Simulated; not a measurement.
# Timings for C7HO5W: PBE, RPA@PBE and more

C7HO5W has 14 atoms, and is taken here with a charge of −1 and with spin multiplicity 1. A run at the RPA@PBE/def2-SVPD level (298 basis functions) finished in 35 s, on 4 threads of an Arm Neoverse V1, building on an earlier run. Every run below took under a minute.

Neighbour distances: W–C 2.03 to 2.21 Å, C–O 1.17 to 1.18 Å, C–C 1.24 Å, C–H 1.08 Å. Single points, computed with an electronic-structure code. Settings: no search from other starts; core potential; started from an earlier run. Each run used 4 threads of an Arm Neoverse V1.
- PBE-D4 (def2-SVPD, 298 functions): 9.5 s; energy −709.64234 hartree, HOMO–LUMO gap 2.62 eV
- r²SCAN-D4 (def2-TZVPD, 511 functions): 31 s; energy −710.70981 hartree, HOMO–LUMO gap 2.86 eV
- PBE0-D4 (def2-SVPD, 298 functions): 16 s; energy −709.52946 hartree, HOMO–LUMO gap 4.26 eV
- MP2 (def2-SVPD, 298 functions; 12 frozen orbitals): 18 s; energy −708.25697 hartree, correlation energy −2.31729 hartree
- RPA@PBE (def2-SVPD, 298 functions; 12 frozen orbitals): 35 s; energy −709.07035 hartree, correlation energy −3.28832 hartree

No ratio to PBE-D4/def2-SVPD is drawn for the higher levels, because of different settings or a start from an earlier run.

The RPA@PBE/def2-SVPD run was launched with `dft run in.yaml --threads 4 --pin off --events-out ev --progress --plain --max-ram 6963MiB`.

Each time is the wall time of a single run on a host shared with other jobs, which makes it rough. The program was a development build of December 2026, and later builds may differ in speed. Results belong to these settings; their convergence is not shown here.
